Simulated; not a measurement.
The cost of calculations on CaF2

CaF2 has 3 atoms, and is taken here as neutral and with spin multiplicity 1. A run at the CCSD(T)/def2-TZVPP level (98 basis functions) needed 1.1 s, on 4 threads of an Arm Neoverse V2, building on an earlier run. Every run below took under ten seconds.

Neighbour distances: Ca–F 1.99 Å. Single points, run with an electronic-structure code. Each run used 4 threads of an Arm Neoverse V2.

Method     Basis                      Energy (hartree)  Correlation energy (hartree)  HOMO–LUMO gap (eV)  Wall time  Notes
PBE-D4     def2-TZVP (98 functions)   −877.11053        –                             4.62                0.40 s     no search from other starts; started from an earlier run
r²SCAN-D4  def2-TZVP (98 functions)   −877.40029        –                             5.67                0.95 s     no search from other starts; started from an earlier run
HF         def2-TZVP (98 functions)   −875.86611        –                             13.68               0.20 s     no search from other starts; started from an earlier run
B3LYP-D4   6-31G (45 functions)       −877.37234        –                             5.76                0.40 s     no search from other starts
HSE06-D4   def2-TZVP (98 functions)   −877.12997        –                             6.38                0.55 s     no search from other starts; started from an earlier run
PBE0-D4    def2-TZVP (98 functions)   −877.14663        –                             7.11                0.60 s     started from an earlier run
B2PLYP     def2-TZVP (98 functions)   −877.26323        –                             –                   0.85 s     7 frozen orbitals; no search from other starts; started from an earlier run
MP2        def2-TZVP (98 functions)   −876.58890        −0.72278                      –                   0.35 s     7 frozen orbitals; no search from other starts; started from an earlier run
RPA@PBE    def2-TZVP (98 functions)   −876.89224        −1.07609                      –                   0.80 s     7 frozen orbitals; no search from other starts; started from an earlier run
CCSD(T)    def2-TZVPP (98 functions)  −876.61664        −0.75052                      –                   1.1 s      7 frozen orbitals; no search from other starts; started from an earlier run

No ratio to PBE-D4/def2-TZVP is drawn for the higher levels, because of different settings or a start from an earlier run.

The CCSD(T)/def2-TZVPP run was launched with:
    dft run in.yaml --threads 4 --pin off --events-out ev --progress --plain --max-ram 3916MiB

Each time is the wall time of a single run on a shared host, where other jobs can slow it. The times of the program are those of a development build of December 2026. Unless noted, its times include a search for a lower state from other starts. The results hold for the settings shown, and need not be converged.
